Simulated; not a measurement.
# What PBE and CCSD(T) cost for SiH4F

SiH4F has 6 atoms, and is taken here as neutral and with spin multiplicity 2. A run at the CCSD(T)/def2-TZVPP level (129 basis functions) finished in 24 s, on 2 threads of an Intel Xeon Platinum 8259CL (Cascade Lake). Every run below took under a minute.

Neighbour distances: Si–H 1.48 Å, F–H 0.93 Å. No bond of normal length joins HF and SiH3, which come within 2.53 Å. Single points, run with an electronic-structure code. Settings: unrestricted. Hardware for each run: 2 threads of an Intel Xeon Platinum 8259CL (Cascade Lake).

| Method | Basis | Energy (hartree) | Correlation energy (hartree) | Wall time | Notes |
| --- | --- | --- | --- | --- | --- |
| BLYP-D4 | def2-TZVPP (129 functions) | −391.71818 | – | 1.9 s |  |
| PBE-D4 | def2-TZVPP (129 functions) | −391.47746 | – | 2.1 s |  |
| B97M-V | def2-TZVPP (129 functions) | −391.61196 | – | 6.5 s |  |
| r²SCAN-D4 | def2-TZVPP (129 functions) | −391.65913 | – | 3.1 s |  |
| HF | STO-3G (18 functions) | −385.84167 | – | 0.15 s |  |
| B3LYP-D4 | def2-TZVPP (129 functions) | −391.76263 | – | 2.2 s |  |
| PBE0-D4 | def2-TZVPP (129 functions) | −391.50888 | – | 2.2 s |  |
| ωB97M-V | def2-TZVPP (129 functions) | −391.66046 | – | 6.0 s |  |
| PBE-QIDH | def2-TZVPP (129 functions) | −391.41026 | – | 3.3 s | 6 frozen orbitals |
| MP2 | def2-QZVPP (247 functions) | −391.14055 | −0.42471 | 8.0 s | 6 frozen orbitals |
| RPA@PBE | def2-TZVPP (129 functions) | −391.34631 | −0.67228 | 4.5 s | 6 frozen orbitals |
| CCSD(T) | def2-TZVPP (129 functions) | −391.13058 | −0.42880 | 24 s | 6 frozen orbitals |

No ratio to PBE-D4/def2-TZVPP is drawn for the higher levels, because of different settings or searches for a lower state.

The CCSD(T)/def2-TZVPP run was launched with `dft run in.yaml --threads 2 --pin off --events-out ev --progress --plain --max-ram 4352MiB`.

Times are wall-clock times, each measured once on a shared host, where other jobs can slow it. The times of the program are those of a development build of December 2026. Unless noted, its times include a search for a lower state from other starts. Results belong to these settings; their convergence is not shown here.
